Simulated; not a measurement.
C2H6BF: results and run times by method

C2H6BF has 10 atoms, and is taken here as neutral and with spin multiplicity 1. A run at the CCSD(T)/def2-TZVPP level (208 basis functions) needed 48 s, on 4 threads of an Arm Neoverse V1. Every run below took under a minute.

Neighbour distances: B–F 1.28 Å, B–C 1.38 Å, C–H 1.08 to 1.09 Å. No bond of normal length joins CH2BF and CH4, which come within 2.90 Å. The geometry need not be a minimum. Single points, run with an electronic-structure code. Hardware for each run: 4 threads of an Arm Neoverse V1.

Method     Basis                       Energy (hartree)  Correlation energy (hartree)  HOMO–LUMO gap (eV)  Wall time  Notes
BLYP-D4    def2-TZVPP (208 functions)  −204.53570        –                             –                   1.2 s
PBE-D4     def2-TZVPP (208 functions)  −204.33632        –                             –                   1.2 s
B97M-V     def2-TZVPP (208 functions)  −204.56943        –                             –                   4.9 s
r²SCAN-D4  def2-TZVPP (208 functions)  −204.47776        –                             –                   2.4 s
HF         STO-3G (26 functions)       −200.66017        –                             –                   0.10 s
B3LYP-D4   def2-TZVPP (208 functions)  −204.61290        –                             –                   1.4 s
PBE0-D4    def2-TZVPP (208 functions)  −204.35493        –                             6.09                1.7 s
ωB97M-V    def2-TZVPP (208 functions)  −204.49837        –                             –                   4.5 s
PBE-QIDH   def2-TZVPP (208 functions)  −204.32314        –                             –                   2.9 s      4 frozen orbitals
MP2        def2-QZVPP (408 functions)  −204.19145        −0.75348                      –                   12 s       4 frozen orbitals
RPA@PBE    def2-TZVPP (208 functions)  −204.54582        −1.15759                      –                   3.8 s      4 frozen orbitals
CCSD(T)    def2-TZVPP (208 functions)  −204.19041        −0.76245                      –                   48 s       4 frozen orbitals

With matching settings and hardware, PBE-QIDH/def2-TZVPP took about 2.4 times as long as PBE-D4/def2-TZVPP, RPA@PBE/def2-TZVPP about 3.1 times and CCSD(T)/def2-TZVPP about 40 times. No ratio to PBE-D4/def2-TZVPP is drawn for MP2/def2-QZVPP, since the runs differ in settings.

The CCSD(T)/def2-TZVPP run was launched with:
    dft run in.yaml --threads 4 --pin off --events-out ev --progress --plain --max-ram 9574MiB

Each time is the wall time of a single run on a host shared with other jobs, which makes it rough. The times of the program are those of a development build of December 2026. Unless noted, its times include a search for a lower state from other starts. The results hold for the settings shown, and need not be converged.
